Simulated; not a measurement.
# SnSiNH3 at 2 levels of theory: results, times and hardware

SnSiNH3 (SMILES [SiH2]=[N][SnH]) has 6 atoms, and is taken here as neutral and with spin multiplicity 1. A run at the r²SCAN-D4/def2-SVP level (73 basis functions) needed 1.1 s, on 2 threads of an Arm Neoverse V1. Every run below took under ten seconds.

Neighbour distances: Sn–N 2.02 Å, Si–N 1.61 Å, Sn–H 1.88 Å, Si–H 1.46 Å. Single points, run with an electronic-structure code. Each run used 2 threads of an Arm Neoverse V1.

| Method | Basis | Energy (hartree) | Wall time | Notes |
| --- | --- | --- | --- | --- |
| r²SCAN-D4 | def2-SVP (73 functions) | −560.18100 | 1.1 s | no search from other starts; core potential |
| HF | STO-3G (44 functions) | −6304.25699 | 0.32 s |  |

No ratio is drawn from the two times, since the runs differ in settings.

The r²SCAN-D4/def2-SVP run was launched with `dft run input.yaml --threads 2 --pin off --max-ram 4350MiB --events-out events.jsonl --progress --plain --runs-dir runs`.

Each time is the wall time of a single run on a shared host, where other jobs can slow it. The times of the program are those of a development build of December 2026. Unless noted, its times include a search for a lower state from other starts. The results hold for the settings shown, and need not be converged.
